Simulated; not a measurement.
Timings for Al4: PBE, RPA@PBE and more

Al4 has 4 atoms, and is taken here as neutral and with spin multiplicity 3, which need not be its ground state. A run at the RPA@PBE/def2-TZVP level (148 basis functions) took 3.0 s, on 4 threads of an Arm Neoverse V2, building on an earlier run. Every run below took under a minute.

Neighbour distances: Al–Al 2.54 to 2.82 Å. Single points, run with an electronic-structure code. Settings: def2-TZVP (148 functions); unrestricted; no search from other starts; started from an earlier run. Hardware for each run: 4 threads of an Arm Neoverse V2.

Method        Energy (hartree)  Correlation energy (hartree)  Wall time  Notes
PBE-D4        −969.15333        –                             2.3 s
r²SCAN-D4     −969.56262        –                             14 s
HF            −967.59697        –                             8.0 s
CAM-B3LYP-D4  −969.64688        –                             18 s
PBE0-D4       −969.22184        –                             7.5 s
r²SCAN0-D4    −969.53542        –                             38 s
PBE-QIDH      −968.82973        –                             54 s       20 frozen orbitals
MP2           −967.83341        −0.23877                      2.3 s      20 frozen orbitals
RPA@PBE       −968.04959        −0.51512                      3.0 s      20 frozen orbitals

No ratio to PBE-D4 is drawn for the higher levels, because of a start from an earlier run. Some correlated runs don't start from the lowest Hartree–Fock determinant. ⟨S²⟩ of the unrestricted determinant reaches 3.29, against 2.00 for a pure spin state.

The RPA@PBE run was launched with:
    dft run in.yaml --threads 4 --pin off --events-out ev --progress --plain --max-ram 3916MiB

Times are wall-clock times, each measured once on a shared host, where other jobs can slow it. The program was a development build of December 2026, and later builds may differ in speed. Unless noted, its times include a search for a lower state from other starts. Results belong to these settings; their convergence is not shown here.
